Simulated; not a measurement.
# How long does CCSD(T) take for CH5AlClFOSi?

CH5AlClFOSi (SMILES C[Si](F)(Cl)[O][AlH2]) has 11 atoms, and is taken here as neutral and with spin multiplicity 1. A run at the CCSD(T)/def2-TZVPP level (289 basis functions) finished in 7.0 min, on 4 threads of an Arm Neoverse V1. Every run below took under ten minutes.

Neighbour distances include: Si–Cl 2.05 Å, Si–F 1.59 Å, Si–O 1.60 Å, Al–O 1.70 Å. Single points, run with an electronic-structure code. Hardware for each run: 4 threads of an Arm Neoverse V1.

| Method | Basis | Energy (hartree) | Correlation energy (hartree) | HOMO–LUMO gap (eV) | Dipole (D) | Wall time | Notes |
| --- | --- | --- | --- | --- | --- | --- | --- |
| PBE-D4 | def2-TZVPP (289 functions) | −1207.96785 | – | 5.13 | 1.93 | 3.9 s | also forces |
| r²SCAN-D4 | def2-TZVPP (289 functions) | −1208.49605 | – | 5.84 | 1.97 | 8.0 s | also forces |
| B3LYP-D4 | def2-TZVPP (289 functions) | −1208.75516 | – | 6.82 | 1.98 | 9.0 s | also forces |
| PBE0-D4 | def2-TZVPP (289 functions) | −1208.06737 | – | 7.24 | – | 6.0 s |  |
| ωB97X-V | def2-TZVPP (289 functions) | −1208.45363 | – | 11.57 | – | 13 s |  |
| B2PLYP | def2-TZVPP (289 functions) | −1208.17677 | – | – | – | 9.0 s | 18 frozen orbitals |
| MP2 | def2-QZVPP (531 functions) | −1206.99081 | −1.12878 | – | – | 35 s | 18 frozen orbitals |
| CCSD(T) | def2-TZVPP (289 functions) | −1206.94536 | −1.12376 | – | – | 7.0 min | 18 frozen orbitals |

At the same numerical settings on the same kind of machine, r²SCAN-D4/def2-TZVPP took about 2.0 times as long as PBE-D4/def2-TZVPP, and B3LYP-D4/def2-TZVPP about 2.3 times. No ratio to PBE-D4/def2-TZVPP is drawn for the other higher levels, since the runs differ in settings.

The CCSD(T)/def2-TZVPP run was launched with `dft run in.yaml --threads 4 --pin off --events-out ev --progress --plain --max-ram 10444MiB`.

Times are wall-clock times, each measured once on a host shared with other jobs, which makes it rough. The program was a development build of December 2026, and later builds may differ in speed. Unless noted, its times include a search for a lower state from other starts. Results belong to these settings; their convergence is not shown here.
